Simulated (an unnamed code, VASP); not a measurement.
# Timings for V: PBE, HSE06 and more

The system is a crystal of composition V. A run at the HSE06 level (1 atom, 7×7×7 k mesh) needed 5.6 min in VASP, with 1 MPI rank on an Intel Xeon Platinum 8481C (Sapphire Rapids).

Starting cell: 2 atoms, space group I4_1/amd, edges of 3.591 Å, angles of 97.5°, 97.5° and 137.8°, 14.52 Å³ per atom. Relaxations of cell and atoms, run with the unnamed code. Settings: a 14×14×9 k mesh; no spin polarisation.
- BLYP (plane waves to 420 eV with PAW (another set)): relaxed volume 14.06 Å³/atom, no gap
- PBE (plane waves to 420 eV with PAW (another set); also fields on a grid): relaxed volume 13.65 Å³/atom, no gap
- r²SCAN (plane waves to 500 eV with PAW (another set); also fields on a grid): relaxed volume 13.44 Å³/atom, no gap

No ratio to PBE is drawn for r²SCAN, since the runs differ in settings.

Another cell: 1 atom, space group Pm-3m, edges of 2.447 Å, angles of 90°, 14.65 Å³ per atom. Single points, computed with VASP 6.6.1. Settings: a 7×7×7 k mesh; no spin polarisation. Each run used 1 MPI rank on an Intel Xeon Platinum 8481C (Sapphire Rapids).
- PBE (plane waves to 500 eV with PAW (V_sv)): 2.7 s; no gap, pressure 0.0 GPa
- HSE06 (plane waves to 400 eV with PAW (V_sv); also fields on a grid): 5.6 min; no gap, pressure −6.4 GPa

No ratio is drawn from the two times, since the runs differ in settings. The time of HSE06 includes a first step with PBE, which took 1.9 s.

Each step of the HSE06 run was launched with `mpirun -np 1 vasp_std > vasp.out`.

Times are wall-clock times, each measured once on a shared host, where other jobs can slow it. Results belong to these settings; their convergence is not shown here.
